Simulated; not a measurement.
# Timings for C4H9AlF2: B97 and r²SCAN0

C4H9AlF2 has 16 atoms, and is taken here with a charge of −1 and with spin multiplicity 2. A run at the r²SCAN0-D3(BJ)/6-31++G** level (184 basis functions) finished in 33 s, on 4 threads of an Intel Xeon Platinum 8488C (Sapphire Rapids). Every run below took under a minute.

Neighbour distances: Al–F 1.65 Å, Al–C 1.94 Å, C–C 1.52 to 1.53 Å, C–H 1.09 to 1.10 Å. Single point with forces, run with an electronic-structure code. Settings: 6-31++G** (184 functions); restricted open-shell. r²SCAN0-D3(BJ) took 33 s on 4 threads of an Intel Xeon Platinum 8488C (Sapphire Rapids). Result: energy −599.87727 hartree.

Another geometry was used too. Neighbour distances: Al–F 1.46 to 2.02 Å, Al–C 1.98 Å, C–C 0.99 to 1.48 Å, C–H 0.81 to 1.30 Å. No bond of normal length joins its 6 pieces, which come within 1.40 Å. The geometry need not be a minimum. Single point, computed with an electronic-structure code. Settings: def2-SVP (147 functions); unrestricted. B97 took 11 s on 4 threads of an Intel Xeon Platinum 8488C (Sapphire Rapids). Result: energy −598.76237 hartree.

The r²SCAN0-D3(BJ)/6-31++G** run was launched with `dft run in.yaml --threads 4 --pin off --events-out ev --progress --plain --max-ram 11315MiB`.

Times are wall-clock times, each measured once on a host shared with other jobs, which makes it rough. The program was a development build of December 2026, and later builds may differ in speed. Unless noted, its times include a search for a lower state from other starts. The results hold for the settings shown, and need not be converged.
